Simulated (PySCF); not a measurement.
# How long does PBE0 take for C4ClFN2S?

C4ClFN2S (SMILES N#Cc1nsc(Cl)c1F) has 9 atoms, and is taken here as neutral and with spin multiplicity 1. A run at the PBE0/def2-SVP level (134 basis functions) took 12 s in PySCF, on 1 thread of an Arm Neoverse N1.

Neighbour distances include: N–S 1.61 Å, C–Cl 1.70 Å, C–S 1.73 Å, C–F 1.33 Å. NMR calculation, run with PySCF 2.14.0 (with in-house routines). Settings: pcSseg-1 (167 functions); density fitting; continuum solvent, benzene. ωB97X-D took 44 s on 1 thread of an Arm Neoverse N1. Result: mean C shielding 41.7 ppm, HOMO–LUMO gap 9.29 eV.

The geometry is the same as above. Single point, run with PySCF 2.14.0 (with in-house routines). Settings: def2-SVP (134 functions); density fitting; continuum solvent, benzene. PBE0 took 12 s on 1 thread of an Arm Neoverse N1. Result: energy −1218.87888 hartree, HOMO–LUMO gap 5.82 eV, dipole 4.84 D.

Times are wall-clock times, each measured once on a shared host, where other jobs can slow it. Results belong to these settings; their convergence is not shown here.
